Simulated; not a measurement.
What HF and r²SCAN cost for C5H4BClO

C5H4BClO (SMILES O=CB1C=CC(Cl)=C1) has 12 atoms, and is taken here as neutral and with spin multiplicity 1. A run at the r²SCAN-D4/def2-SVP level (136 basis functions) finished in 9.7 s, on 2 threads of an Intel Xeon at 2.5 GHz (Skylake/Cascade Lake). Every run below took under ten seconds.

Neighbour distances include: C–Cl 1.70 Å, C–O 1.20 Å, C–C 1.34 to 1.48 Å, B–C 1.54 to 1.58 Å. Single points, run with an electronic-structure code. Each run used 2 threads of an Intel Xeon at 2.5 GHz (Skylake/Cascade Lake).

Method     Basis                     Energy (hartree)  HOMO–LUMO gap (eV)  Wall time  Notes
r²SCAN-D4  def2-SVP (136 functions)  −752.57579        1.86                9.7 s      no search from other starts
HF         STO-3G (48 functions)     −742.03846        –                   1.9 s

No ratio is drawn from the two times, since the runs differ in settings.

The r²SCAN-D4/def2-SVP run was launched with:
    dft run input.yaml --threads 2 --pin off --max-ram 5220MiB --events-out events.jsonl --progress --plain --runs-dir runs

Times are wall-clock times, each measured once on a host shared with other jobs, which makes it rough. The times of the program are those of a development build of December 2026. Unless noted, its times include a search for a lower state from other starts. The results hold for the settings shown, and need not be converged.
